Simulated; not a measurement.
What LDA and CCSD(T) cost for CH8N2Si

CH8N2Si (SMILES C[SiH](N)N) has 12 atoms, and is taken here as neutral and with spin multiplicity 1. A run at the CCSD(T)/def2-TZVPP level (247 basis functions) needed 1.7 min, on 4 threads of an Arm Neoverse V2. Every run below took under five minutes.

Neighbour distances include: Si–N 1.71 to 1.72 Å, Si–C 1.87 Å, Si–H 1.50 Å, N–H 1.01 Å. Single points, run with an electronic-structure code. Each run used 4 threads of an Arm Neoverse V2.

Method        Basis                       Energy (hartree)  Correlation energy (hartree)  HOMO–LUMO gap (eV)  Dipole (D)  Wall time  Notes
LDA           def2-TZVPP (247 functions)  −439.59547        –                             5.89                –           1.1 s
revPBE-D4     def2-TZVPP (247 functions)  −441.98058        –                             5.88                –           1.7 s
B97M-V        def2-TZVPP (247 functions)  −441.97943        –                             6.47                –           7.0 s
r²SCAN-D4     def2-TZVPP (247 functions)  −441.95792        –                             6.94                0.56        3.7 s      also forces
CAM-B3LYP-D4  def2-TZVPP (247 functions)  −442.01289        –                             10.25               –           2.7 s
HSE06-D4      def2-TZVPP (247 functions)  −441.75808        –                             7.31                –           2.6 s
PBE0-D4       def2-TZVPP (247 functions)  −441.77385        –                             8.08                –           2.4 s
PBE-QIDH      def2-TZVPP (247 functions)  −441.66661        –                             –                   –           4.4 s      8 frozen orbitals
MP2           def2-QZVPP (481 functions)  −441.32220        −0.79010                      –                   –           18 s       8 frozen orbitals
RPA@PBE       def2-TZVPP (247 functions)  −441.70081        −1.22968                      –                   –           5.5 s      8 frozen orbitals
CCSD(T)       def2-TZVPP (247 functions)  −441.32266        −0.80791                      –                   –           1.7 min    8 frozen orbitals

With matching settings and hardware, PBE-QIDH/def2-TZVPP took about 4.2 times as long as LDA/def2-TZVPP, RPA@PBE/def2-TZVPP about 5.2 times and CCSD(T)/def2-TZVPP about 95 times. No ratio to LDA/def2-TZVPP is drawn for r²SCAN-D4/def2-TZVPP or MP2/def2-QZVPP, since the runs differ in settings.

The CCSD(T)/def2-TZVPP run was launched with:
    dft run in.yaml --threads 4 --pin off --events-out ev --progress --plain --max-ram 10444MiB

Times are wall-clock times, each measured once on a shared host, where other jobs can slow it. The program was a development build of December 2026, and later builds may differ in speed. Unless noted, its times include a search for a lower state from other starts. Results belong to these settings; their convergence is not shown here.
